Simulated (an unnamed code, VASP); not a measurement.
# Timings for Si5CN8: PBE, HSE06 and more

The system is a crystal of composition Si5CN8. A run at the HSE06 level (14 atoms, 2×6×2 k mesh) took 36 s in the unnamed code, on one NVIDIA H100 GPU and 2 threads of an AMD EPYC 7R13 (Zen 3).

Cell: 14 atoms, space group Pm, edges of 7.395, 2.851 and 7.445 Å, angles of 90°, 120° and 90°, 9.71 Å³ per atom. Single points with forces, stress and bands on a path, computed with the unnamed code. Settings: no spin polarisation. Hardware for each run: one NVIDIA H100 GPU and 2 threads of an AMD EPYC 7R13 (Zen 3).
- PBE (plane waves to 420 eV with PAW; 4×10×4 mesh; also fields on a grid): 4.1 s; gap 2.00 eV, pressure 5.6 GPa, largest force 0.243 eV/Å
- r²SCAN (plane waves to 500 eV with PAW; 4×10×4 mesh): 6.2 s; gap 2.35 eV, pressure 0.0 GPa, largest force 0.003 eV/Å
- HSE06 (plane waves to 420 eV with PAW; 2×6×2 mesh): 36 s; gap 3.44 eV, pressure −1.4 GPa, largest force 0.412 eV/Å
- PBE0 (plane waves to 420 eV with PAW; 2×6×2 mesh): 35 s; gap 4.20 eV, pressure −1.6 GPa, largest force 0.417 eV/Å

No ratio to PBE is drawn for r²SCAN, HSE06 or PBE0, since the runs differ in settings.

Starting cell: 14 atoms, space group Pm, edges of 7.477, 2.871 and 7.444 Å, angles of 90°, 119.7° and 90°, 9.92 Å³ per atom. Relaxation of cell and atoms, run with VASP 6.6.1. Settings: plane waves to 660 eV with PAW (C, N, Si); a 4×8×4 k mesh; no spin polarisation; r²SCAN. Result: relaxed volume 9.71 Å³/atom, gap 2.34 eV.

r²SCAN includes a first relaxation with PBE.

Each step of the r²SCAN (VASP) run was launched with `mpirun -np 1 vasp_std > vasp.out`.

Times are wall-clock times, each measured once on a host shared with other jobs, which makes it rough. Other jobs may have used the GPU too. The times of the unnamed code are those of a development build of December 2026. Gaps are read on the k mesh, which can miss the band edges. Results belong to these settings; their convergence is not shown here.
